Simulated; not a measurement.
# The cost of calculations on Zr4

Zr4 has 4 atoms, and is taken here with a charge of −1 and with spin multiplicity 4, which need not be its ground state. A run at the RPA@PBE/def2-TZVPD level (160 basis functions) took 37 s, on 4 threads of an Arm Neoverse N1, building on an earlier run. Every run below took under five minutes.

Neighbour distances: Zr–Zr 2.66 Å. Single points, run with an electronic-structure code. Settings: def2-TZVPD (160 functions); unrestricted; no search from other starts; core potential; started from an earlier run. Hardware for each run: 4 threads of an Arm Neoverse N1.

| Method | Energy (hartree) | Correlation energy (hartree) | Wall time | Notes |
| --- | --- | --- | --- | --- |
| LDA | −187.62470 | – | 14 s |  |
| PBE-D4 | −188.08816 | – | 39 s |  |
| r²SCAN-D4 | −188.06848 | – | 91 s |  |
| HF | −185.77802 | – | 30 s |  |
| CAM-B3LYP-D4 | −187.71942 | – | 52 s |  |
| LC-ωPBE | −187.87191 | – | 64 s |  |
| PBE0-D4 | −187.92455 | – | 41 s |  |
| MP2 | −186.94852 | −1.17049 | 22 s | no frozen orbitals |
| RPA@PBE | −187.55588 | −1.97535 | 37 s | no frozen orbitals |

No ratio to PBE-D4 is drawn for the higher levels, because of a start from an earlier run. The highest filled level lies above zero in at least one run, where the extra charge is then held only by the finite basis. ⟨S²⟩ of the unrestricted determinant reaches 7.16, against 3.75 for a pure spin state.

The RPA@PBE run was launched with `dft run in.yaml --threads 4 --pin off --events-out ev --progress --plain --max-ram 3916MiB`.

Times are wall-clock times, each measured once on a shared host, where other jobs can slow it. The program was a development build of December 2026, and later builds may differ in speed. Results belong to these settings; their convergence is not shown here.
